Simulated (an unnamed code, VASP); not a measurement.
# NaAg2H3: results and run times by method

The system is a crystal of composition NaAg2H3. A relaxation of cell and atoms at the r²SCAN+rVV10 level (6 atoms, 10×10×10 k mesh) needed 94 s in the unnamed code, on 2 threads of an AMD EPYC 7R13 (Zen 3).

Starting cell: 6 atoms, space group Immm, edges of 5.315 Å, angles of 147.3°, 124.6° and 65.8°, 11.00 Å³ per atom. Relaxation of cell and atoms, computed with the unnamed code. Settings: plane waves to 500 eV with PAW; a 10×10×10 k mesh; no spin polarisation. r²SCAN+rVV10 took 94 s on 2 threads of an AMD EPYC 7R13 (Zen 3). Result: relaxed volume 11.03 Å³/atom, no gap.

Another cell: 12 atoms, space group Imm2, edges of 5.450, 5.449 and 10.900 Å, angles of 146.3°, 127.4° and 63.9°, 11.75 Å³ per atom. Single point with forces and stress, computed with VASP 6.6.1. Settings: plane waves to 520 eV with PAW (Ag, H, Na_pv); a 6×6×6 k mesh; no spin polarisation. PBEsol result: gap 1.32 eV, pressure −0.1 GPa.

The r²SCAN+rVV10 run was launched with `dft run input.yaml --threads 2 --pin off --max-ram 29491MiB --backend cpu --events-out ev --progress --plain --runs-dir out`.

Each time is the wall time of a single run on a shared host, where other jobs can slow it. The unnamed code was a development build of December 2026, and later builds may differ in speed. Gaps are read on the k mesh, which can miss the band edges. The results hold for the settings shown, and need not be converged.
